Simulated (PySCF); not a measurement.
The cost of calculations on C4H5ClOSi

C4H5ClOSi (SMILES Cl[SiH2]c1ccco1) has 12 atoms, and is taken here as neutral and with spin multiplicity 1. An NMR calculation at the PBE0/pcSseg-1 level (158 basis functions) needed 13 s in PySCF, on 1 thread of an AMD EPYC 9B45 (Zen 5). Every run below took under a minute.

Neighbour distances include: Si–Cl 2.01 Å, Si–C 1.87 Å, C–O 1.34 to 1.36 Å, C–C 1.36 to 1.41 Å. NMR calculations, computed with PySCF 2.14.0 (with in-house routines). Settings: density fitting. Hardware for each run: 1 thread of an AMD EPYC 9B45 (Zen 5).

Method  Basis                     Mean C shielding (ppm)  Mean H shielding (ppm)  HOMO–LUMO gap (eV)  Wall time  Notes
revPBE  MINI (48 functions)       110.1                   24.75                   5.13                3.9 s
PBE0    pcSseg-1 (158 functions)  47.7                    25.05                   6.54                13 s       also field gradients and fields on a grid

No ratio is drawn from the two times, since the runs differ in settings.

Times are wall-clock times, each measured once on a shared host, where other jobs can slow it. Results belong to these settings; their convergence is not shown here.
